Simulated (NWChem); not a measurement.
# How long does PBE0 take for CH4BO2?

CH4BO2 (SMILES [CH2]B(O)O) has 8 atoms, and is taken here as neutral and with spin multiplicity 2. A run at the PBE0/def2-SVP level (76 basis functions) finished in 62 s in NWChem, on 1 thread of an AMD EPYC 7R43 (Zen 3). Every run below took under five minutes.

Neighbour distances: B–O 1.37 Å, B–C 1.53 Å, O–H 0.96 Å, C–H 1.07 to 1.08 Å. Single points with forces, computed with NWChem 7.3.0. Settings: def2-SVP (76 functions); unrestricted. Hardware for each run: 1 thread of an AMD EPYC 7R43 (Zen 3).
- PBE: 51 s; energy −215.44205 hartree, dipole 2.30 D
- HF: 18 s; energy −214.52355 hartree, dipole 2.33 D
- PBE0: 62 s; energy −215.45957 hartree, dipole 2.28 D

At the same numerical settings on the same kind of machine, PBE0 took about 1.2 times as long as PBE.

The PBE0 run was launched with `nwchem work.nw > work.out`.

Each time is the wall time of a single run on a host shared with other jobs, which makes it rough. Results belong to these settings; their convergence is not shown here.
